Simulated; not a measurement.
# How long does CCSD(T) take for ZrSi9NH14Cl3?

ZrSi9NH14Cl3 has 28 atoms, and is taken here as neutral and with spin multiplicity 1. A run at the CCSD(T)/def2-SVP level (270 basis functions) took 11 s, on one NVIDIA H100 GPU and 11 threads of an AMD EPYC 7R13 (Zen 3).

Neighbour distances include: Zr–Cl 2.34 to 2.35 Å, Zr–Si 3.29 Å, Zr–N 1.98 Å, Si–Si 2.35 to 2.38 Å. Single points, computed with an electronic-structure code. Settings: core potential. Hardware for each run: one NVIDIA H100 GPU and 11 threads of an AMD EPYC 7R13 (Zen 3).

| Method | Basis | Energy (hartree) | Dipole (D) | Wall time | Notes |
| --- | --- | --- | --- | --- | --- |
| LDA | def2-TZVPP | −4081.33269 | 2.39 | 3.1 s | also forces |
| PBE-D4 | def2-TZVPP | −4094.90416 | 2.26 | 3.3 s | also forces |
| B97M-V | def2-TZVPP | −4095.81966 | 2.10 | 5.6 s | also forces |
| r²SCAN-D4 | def2-TZVPP | −4096.50780 | 2.32 | 4.1 s | also forces |
| B3LYP-D4 | def2-TZVPP | −4097.12609 | 2.27 | 4.9 s | also forces |
| PBE0-D4 | def2-TZVPP | −4095.24682 | 2.32 | 4.7 s | also forces |
| ωB97M-V | def2-TZVPP | −4096.42460 | 2.22 | 7.0 s | also forces |
| PBE-QIDH | def2-TZVPP | −4094.10708 | – | 5.9 s |  |
| MP2 | def2-TZVPP | −4090.75801 | – | 4.0 s |  |
| CCSD(T) | def2-SVP (270 functions) | −4089.01007 | – | 11 s |  |

No ratio to PBE-D4/def2-TZVPP is drawn for the higher levels, because of different settings or a GPU on a shared host.

Times are wall-clock times, each measured once on a host shared with other jobs, which makes it rough. Other jobs may have used the GPU too. The program was a development build of December 2026, and later builds may differ in speed. Unless noted, its times include a search for a lower state from other starts. Results belong to these settings; their convergence is not shown here.
